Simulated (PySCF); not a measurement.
# What PBE0 and mPW1PW91 cost for C3H5FOS

C3H5FOS (SMILES C=CS(=O)CF) has 11 atoms, and is taken here as neutral and with spin multiplicity 1. An NMR calculation at the mPW1PW91/6-311+G(2d,p) level (200 basis functions) finished in 9.1 s in PySCF, on 1 thread of an AMD EPYC 9R45 (Zen 5).

Neighbour distances include: S–O 1.46 Å, C–S 1.82 to 1.89 Å, C–F 1.36 Å, C–C 1.31 Å. NMR calculations, run with PySCF 2.14.0 (with in-house routines). Settings: density fitting. Each one ran with 1 thread of an AMD EPYC 9R45 (Zen 5).
- B97-2 (pcSseg-1, 134 functions; also field gradients): 5.8 s; mean C shielding 58.9 ppm, mean H shielding 25.71 ppm, HOMO–LUMO gap 5.98 eV
- PBE0 (STO-3G, 39 functions; continuum solvent, benzene): 1.9 s; mean C shielding 133.7 ppm, mean H shielding 28.08 ppm, HOMO–LUMO gap 5.46 eV
- mPW1PW91 (6-311+G(2d,p), 200 functions; continuum solvent, acetone): 9.1 s; mean C shielding 60.5 ppm, mean H shielding 25.68 ppm, HOMO–LUMO gap 6.45 eV

No ratio to B97-2/pcSseg-1 is drawn for PBE0/STO-3G or mPW1PW91/6-311+G(2d,p), since the runs differ in settings.

Each time is the wall time of a single run on a shared host, where other jobs can slow it. The results hold for the settings shown, and need not be converged.
